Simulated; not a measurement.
# Timings for CH2Ru: PBE, CCSDT(Q) and more

CH2Ru has 4 atoms, and is taken here as neutral and with spin multiplicity 3, which need not be its ground state. A run at the CCSDT(Q)/def2-SVP level (55 basis functions) took 50 s, on one NVIDIA H100 GPU and 2 threads of an AMD EPYC 7R13 (Zen 3).

Neighbour distances: Ru–C 1.89 Å, C–H 1.09 Å. Single points, computed with an electronic-structure code. Settings: def2-SVP (55 functions); unrestricted; core potential.

| Method | Energy (hartree) | Correlation energy (hartree) | Dipole (D) | Wall time | Hardware | Notes |
| --- | --- | --- | --- | --- | --- | --- |
| PBE | −134.00980 | – | – | 14 s | 1 thread, AMD EPYC 7R13 (Zen 3) |  |
| r²SCAN | −134.04945 | – | 1.01 | 28 s | 1 thread, AMD EPYC 7R13 (Zen 3) | also forces |
| HF | −133.02150 | – | – | 4.7 s | 1 thread, AMD EPYC 7R13 (Zen 3) |  |
| B3LYP | −134.07139 | – | – | 6.5 s | 1 thread, AMD EPYC 7R13 (Zen 3) |  |
| PBE0 | −133.97058 | – | 1.21 | 7.5 s | 1 thread, AMD EPYC 7R13 (Zen 3) | also forces |
| r²SCAN0 | −133.99297 | – | – | 15 s | 1 thread, AMD EPYC 7R13 (Zen 3) |  |
| B2PLYP | −133.77083 | – | – | 23 s | 1 thread, AMD EPYC 7R13 (Zen 3) | 5 frozen orbitals |
| RPA@PBE | −133.49404 | −0.54920 | – | 17 s | 1 thread, AMD EPYC 7R13 (Zen 3) | 5 frozen orbitals |
| CCSDT(Q) | −133.35501 | −0.33352 | – | 50 s | 1 × NVIDIA H100 + 2 threads, AMD EPYC 7R13 (Zen 3) | 5 frozen orbitals |

No ratio to PBE is drawn for the higher levels, because of different hardware or settings or searches for a lower state. ⟨S²⟩ of the unrestricted determinant reaches 2.88, against 2.00 for a pure spin state. The T1 diagnostic reaches 0.082, so coupled cluster is less dependable here than usual.

The CCSDT(Q) run was launched with `dft run in.yaml --threads 2 --pin off --events-out ev --progress --plain --max-ram 24576MiB --backend cuda --devices 0, --max-vram 18GiB`.

Each time is the wall time of a single run on a host shared with other jobs, which makes it rough. Other jobs may have used the GPU too. The program was a development build of December 2026, and later builds may differ in speed. Unless noted, its times include a search for a lower state from other starts. The results hold for the settings shown, and need not be converged.
